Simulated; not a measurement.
# How long does CCSD(T) take for B2SiN2H8?

B2SiN2H8 (SMILES BNBN[SiH3]) has 13 atoms, and is taken here as neutral and with spin multiplicity 1. A run at the CCSD(T)/def2-TZVPP level (278 basis functions) took 3.0 min, on 4 threads of an Arm Neoverse V2. Every run below took under five minutes.

Neighbour distances include: Si–N 1.74 Å, B–N 1.40 to 1.44 Å, Si–H 1.48 to 1.49 Å, N–H 1.01 Å. Single points, run with an electronic-structure code. Hardware for each run: 4 threads of an Arm Neoverse V2.

| Method | Basis | Energy (hartree) | Correlation energy (hartree) | HOMO–LUMO gap (eV) | Dipole (D) | Wall time | Notes |
| --- | --- | --- | --- | --- | --- | --- | --- |
| PBE-D4 | def2-TZVPP (278 functions) | −453.32045 | – | 5.03 | 1.31 | 2.9 s | also forces |
| r²SCAN-D4 | def2-TZVPP (278 functions) | −453.57315 | – | 5.63 | 1.28 | 5.5 s | also forces |
| PBE0-D4 | def2-TZVPP (278 functions) | −453.37638 | – | 7.26 | – | 3.9 s |  |
| ωB97M-V | def2-TZVPP (278 functions) | −453.59890 | – | 11.45 | 1.26 | 14 s | also forces |
| ωB97X-V | def2-TZVPP (278 functions) | −453.60856 | – | 11.78 | – | 9.0 s |  |
| B2PLYP | def2-TZVPP (278 functions) | −453.43723 | – | – | – | 7.0 s | 9 frozen orbitals |
| MP2 | def2-QZVPP (538 functions) | −452.88367 | −0.80160 | – | – | 34 s | 9 frozen orbitals |
| CCSD(T) | def2-TZVPP (278 functions) | −452.89816 | −0.83352 | – | – | 3.0 min | 9 frozen orbitals |

At the same numerical settings on the same kind of machine, r²SCAN-D4/def2-TZVPP took about 1.9 times as long as PBE-D4/def2-TZVPP, and ωB97M-V/def2-TZVPP about 4.6 times. No ratio to PBE-D4/def2-TZVPP is drawn for the other higher levels, since the runs differ in settings.

The CCSD(T)/def2-TZVPP run was launched with `dft run in.yaml --threads 4 --pin off --events-out ev --progress --plain --max-ram 10444MiB`.

Each time is the wall time of a single run on a shared host, where other jobs can slow it. The program was a development build of December 2026, and later builds may differ in speed. Unless noted, its times include a search for a lower state from other starts. Results belong to these settings; their convergence is not shown here.
